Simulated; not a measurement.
# C4H7BOSi: results and run times by method

C4H7BOSi (SMILES BC1=CC=C[SiH]1O) has 14 atoms, and is taken here as neutral and with spin multiplicity 1. A run at the CCSD(T)/def2-SVP level (137 basis functions) needed 22 s, on 2 threads of an Intel Xeon Platinum 8488C (Sapphire Rapids). Every run below took under a minute.

Neighbour distances include: Si–O 1.66 Å, Si–C 1.88 to 1.89 Å, C–C 1.35 to 1.48 Å, B–C 1.53 Å. Single points, run with an electronic-structure code. Hardware for each run: 2 threads of an Intel Xeon Platinum 8488C (Sapphire Rapids).

| Method | Basis | Energy (hartree) | Correlation energy (hartree) | Wall time | Notes |
| --- | --- | --- | --- | --- | --- |
| MP2 | def2-TZVPP (326 functions) | −545.22552 | −1.07795 | 12 s | 11 frozen orbitals |
| CCSD(T) | def2-SVP (137 functions) | −544.71245 | −0.96638 | 22 s | 11 frozen orbitals |

No ratio is drawn from the two times, since the runs differ in settings.

Another geometry was used too. Neighbour distances include: Si–O 1.63 Å, Si–C 1.89 to 1.93 Å, C–C 1.34 to 1.46 Å, B–C 1.51 Å. Single point, run with an electronic-structure code. Settings: def2-SVP (137 functions); no search from other starts. r²SCAN-D4 took 1.9 s on 2 threads of an Intel Xeon Platinum 8488C (Sapphire Rapids). Result: energy −545.72454 hartree, HOMO–LUMO gap 3.10 eV.

The CCSD(T)/def2-SVP run was launched with `dft run input.yaml --threads 2 --pin off --max-ram 5220MiB --events-out events.jsonl --progress --plain --runs-dir runs`.

Times are wall-clock times, each measured once on a shared host, where other jobs can slow it. The times of the program are those of a development build of December 2026. Unless noted, its times include a search for a lower state from other starts. The results hold for the settings shown, and need not be converged.
